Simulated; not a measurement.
# How long does PBE0 take for Li2Al5?

Li2Al5 has 7 atoms, and is taken here with a charge of −1 and with spin multiplicity 3, which need not be its ground state. A run at the PBE0-D4/def2-TZVPD level (249 basis functions) took 50 s, on 4 threads of an Arm Neoverse N1.

Neighbour distances: Al–Al 2.55 to 2.83 Å, Li–Al 2.70 to 2.87 Å. Single points, run with an electronic-structure code. Settings: def2-TZVPD (249 functions); unrestricted; no search from other starts. Each run used 4 threads of an Arm Neoverse N1.

| Method | Energy (hartree) | Wall time | Notes |
| --- | --- | --- | --- |
| PBE-D4 | −1226.59593 | 16 s | started from an earlier run |
| PBE0-D4 | −1226.69342 | 50 s |  |
| r²SCAN0-D4 | −1227.11298 | 2.1 min | started from an earlier run |

No ratio to PBE-D4 is drawn for PBE0-D4 or r²SCAN0-D4, because of different settings or a start from an earlier run. The highest filled level lies above zero in at least one run, where the extra charge is then held only by the finite basis.

The PBE0-D4 run was launched with `dft run in.yaml --threads 4 --pin off --events-out ev --progress --plain --max-ram 4787MiB`.

Each time is the wall time of a single run on a shared host, where other jobs can slow it. The program was a development build of December 2026, and later builds may differ in speed. The results hold for the settings shown, and need not be converged.
